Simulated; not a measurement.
# Timings for C3HSi: PBE and PBE0

C3HSi has 5 atoms, and is taken here as neutral and with spin multiplicity 2. A geometry optimisation at the PBE0-D4/def2-TZVP level (136 basis functions) finished in 2.9 min, on 2 threads of an Arm Neoverse V1.

Neighbour distances at the start: Si–C 1.71 to 1.72 Å, C–C 1.29 Å, C–H 1.10 Å. Geometry optimisation, computed with an electronic-structure code. Settings: def2-TZVP (136 functions); unrestricted. PBE0-D4 took 2.9 min on 2 threads of an Arm Neoverse V1. Result: energy −403.90662 hartree, dipole 2.40 D.

Neighbour distances at the start: Si–C 1.79 to 1.81 Å, C–C 1.21 Å, C–H 1.06 Å. Geometry optimisation, computed with an electronic-structure code. Settings: def2-SVP (65 functions); unrestricted. PBE-D4 took 31 s on 2 threads of an Arm Neoverse V1. Result: energy −403.64281 hartree, dipole 4.40 D.

The PBE0-D4/def2-TZVP run was launched with `dft run in.yaml --threads 2 --pin off --events-out ev --progress --plain --max-ram 4352MiB`.

Each time is the wall time of a single run on a shared host, where other jobs can slow it. The times of the program are those of a development build of December 2026. Unless noted, its times include a search for a lower state from other starts. Results belong to these settings; their convergence is not shown here.
